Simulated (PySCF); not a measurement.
# TbH12O6 at 2 levels of theory: results, times and hardware

TbH12O6 has 19 atoms, and is taken here with a charge of +3 and with spin multiplicity 1. A run at the r²SCAN level (177 basis functions) took 55 s in PySCF, on 4 threads of an Intel Xeon at 2.5 GHz (Skylake/Cascade Lake), building on an earlier run. Every run below took under a minute.

Neighbour distances: Tb–O 2.37 Å, O–H 0.98 Å. Single points with forces, run with PySCF 2.14.0. Settings: Tb lcecp-1-SVP with ECP54, O def2-SVP, H def2-SVP (177 functions); density fitting; 8 f electrons in the core, outside the multiplicity; started from an earlier run. Hardware for each run: 4 threads of an Intel Xeon at 2.5 GHz (Skylake/Cascade Lake).

| Method | Energy (hartree) | HOMO–LUMO gap (eV) | Wall time |
| --- | --- | --- | --- |
| M06-L | −493.87092 | 7.72 | 55 s |
| r²SCAN | −493.70157 | 7.66 | 55 s |

No cost ratio is given, because of a start from an earlier run.

The r²SCAN run was launched with `OMP_NUM_THREADS=4 python run.py`.

Times are wall-clock times, each measured once on a host shared with other jobs, which makes it rough. The results hold for the settings shown, and need not be converged.
